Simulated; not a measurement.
# How long does PBE-QIDH take for Ge2S2?

Ge2S2 has 4 atoms, and is taken here as neutral and with spin multiplicity 5, which need not be its ground state. A run at the PBE-QIDH/def2-TZVP level (170 basis functions) needed 10 s, on 4 threads of an Arm Neoverse V1, building on an earlier run. Every run below took under a minute.

Neighbour distances: Ge–S 2.34 Å. Single points, computed with an electronic-structure code. Settings: unrestricted; no search from other starts. Each one ran with 4 threads of an Arm Neoverse V1.

| Method | Basis | Energy (hartree) | Wall time | Notes |
| --- | --- | --- | --- | --- |
| PBE-D4 | def2-TZVP (170 functions) | −4949.41414 | 2.4 s | started from an earlier run |
| r²SCAN-D4 | def2-TZVP (170 functions) | −4950.29266 | 7.5 s | started from an earlier run |
| HF | STO-3G (54 functions) | −4889.77490 | 1.9 s |  |
| CAM-B3LYP-D4 | def2-TZVP (170 functions) | −4950.60702 | 9.0 s | started from an earlier run |
| PBE0-D4 | def2-TZVP (170 functions) | −4949.56573 | 5.5 s | started from an earlier run |
| PBE-QIDH | def2-TZVP (170 functions) | −4948.71243 | 10 s | 28 frozen orbitals; started from an earlier run |

No ratio to PBE-D4/def2-TZVP is drawn for the higher levels, because of a start from an earlier run.

The PBE-QIDH/def2-TZVP run was launched with `dft run in.yaml --threads 4 --pin off --events-out ev --progress --plain --max-ram 4787MiB`.

Each time is the wall time of a single run on a host shared with other jobs, which makes it rough. The times of the program are those of a development build of December 2026. The results hold for the settings shown, and need not be converged.
